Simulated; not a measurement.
# How long does r²SCAN take for C2H4NaSi?

C2H4NaSi has 8 atoms, and is taken here with a charge of +1 and with spin multiplicity 1. A run at the r²SCAN-D4/def2-SVP level (81 basis functions) needed 2.6 s, on 2 threads of an Intel Xeon at 2.5 GHz (Skylake/Cascade Lake).

Neighbour distances include: Si–C 1.91 Å, Na–C 2.49 to 2.61 Å, C–C 1.21 Å, Si–H 1.46 to 1.47 Å. Single points, computed with an electronic-structure code. Each one ran with 2 threads of an Intel Xeon at 2.5 GHz (Skylake/Cascade Lake).
- r²SCAN-D4 (def2-SVP, 81 functions; no search from other starts): 2.6 s; energy −529.82506 hartree
- HF (STO-3G, 32 functions): 0.35 s; energy −522.47019 hartree

No cost ratio is given, since the runs differ in settings.

The r²SCAN-D4/def2-SVP run was launched with `dft run input.yaml --threads 2 --pin off --max-ram 4350MiB --events-out events.jsonl --progress --plain --runs-dir runs`.

Times are wall-clock times, each measured once on a host shared with other jobs, which makes it rough. The times of the program are those of a development build of December 2026. Unless noted, its times include a search for a lower state from other starts. Results belong to these settings; their convergence is not shown here.
